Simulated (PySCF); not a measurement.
# The cost of calculations on C3H8OSSi

C3H8OSSi (SMILES O=S1CC[SiH2]C1) has 14 atoms, and is taken here as neutral and with spin multiplicity 1. An NMR calculation at the BHandHLYP/pcSseg-1 level (156 basis functions) finished in 14 s in PySCF, on 1 thread of an Intel Xeon Platinum 8488C (Sapphire Rapids).

Neighbour distances include: S–O 1.50 Å, C–S 1.84 Å, Si–C 1.90 Å, C–C 1.52 Å. NMR calculation, computed with PySCF 2.14.0 (with in-house routines). Settings: pcSseg-1 (156 functions); density fitting. BHandHLYP took 14 s on 1 thread of an Intel Xeon Platinum 8488C (Sapphire Rapids). Result: mean C shielding 151.7 ppm, mean H shielding 28.97 ppm, HOMO–LUMO gap 8.71 eV.

Another geometry was used too. Neighbour distances include: S–O 1.46 Å, C–S 1.85 to 1.86 Å, Si–C 1.90 to 1.91 Å, C–C 1.52 Å. NMR calculation, computed with PySCF 2.14.0 (with in-house routines). Settings: pcSseg-1 (156 functions); density fitting. PBE took 22 s on 1 thread of an AMD EPYC 7R13 (Zen 3). Result: mean C shielding 144.3 ppm, mean H shielding 28.88 ppm, HOMO–LUMO gap 4.43 eV.

Each time is the wall time of a single run on a host shared with other jobs, which makes it rough. The results hold for the settings shown, and need not be converged.
